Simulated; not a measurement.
# The cost of calculations on C2H5FGeO2Si

C2H5FGeO2Si (SMILES [OH][GeH2][C]#C[SiH](O)F) has 12 atoms, and is taken here as neutral and with spin multiplicity 1. A run at the CCSD(T)/def2-TZVPP level (315 basis functions) took 9.5 s, on one NVIDIA H100 GPU and 2 threads of an AMD EPYC 7R13 (Zen 3). Every run below took under ten seconds.

Neighbour distances include: Ge–O 1.77 Å, Ge–C 1.91 Å, Si–F 1.59 Å, Si–O 1.62 Å. Single points, run with an electronic-structure code. Each one ran with one NVIDIA H100 GPU and 2 threads of an AMD EPYC 7R13 (Zen 3).

| Method | Basis | Energy (hartree) | Correlation energy (hartree) | HOMO–LUMO gap (eV) | Dipole (D) | Wall time | Notes |
| --- | --- | --- | --- | --- | --- | --- | --- |
| PBE-D4 | def2-TZVPP (315 functions) | −2695.44119 | – | 5.10 | 1.45 | 3.5 s | also forces |
| r²SCAN-D4 | def2-TZVPP (315 functions) | −2696.06741 | – | 5.62 | 1.50 | 3.5 s | also forces |
| PBE0-D4 | def2-TZVPP (315 functions) | −2695.52710 | – | 7.30 | – | 2.6 s |  |
| ωB97M-V | def2-TZVPP (315 functions) | −2696.02955 | – | 11.47 | 1.54 | 5.5 s | also forces |
| ωB97X-V | def2-TZVPP (315 functions) | −2695.91383 | – | 11.77 | – | 7.0 s |  |
| B2PLYP | def2-TZVPP (315 functions) | −2695.56516 | – | – | – | 3.0 s | 19 frozen orbitals |
| MP2 | def2-QZVPP (594 functions) | −2694.19951 | −1.74815 | – | – | 7.0 s | 19 frozen orbitals |
| CCSD(T) | def2-TZVPP (315 functions) | −2693.85329 | −1.46862 | – | – | 9.5 s | 19 frozen orbitals |

No ratio to PBE-D4/def2-TZVPP is drawn for the higher levels, because of different settings or a GPU on a shared host.

The CCSD(T)/def2-TZVPP run was launched with `dft run in.yaml --threads 2 --pin off --events-out ev --progress --plain --max-ram 32768MiB --backend cuda --devices 0, --max-vram 18GiB`.

Times are wall-clock times, each measured once on a host shared with other jobs, which makes it rough. Other jobs may have used the GPU too. The program was a development build of December 2026, and later builds may differ in speed. Unless noted, its times include a search for a lower state from other starts. Results belong to these settings; their convergence is not shown here.
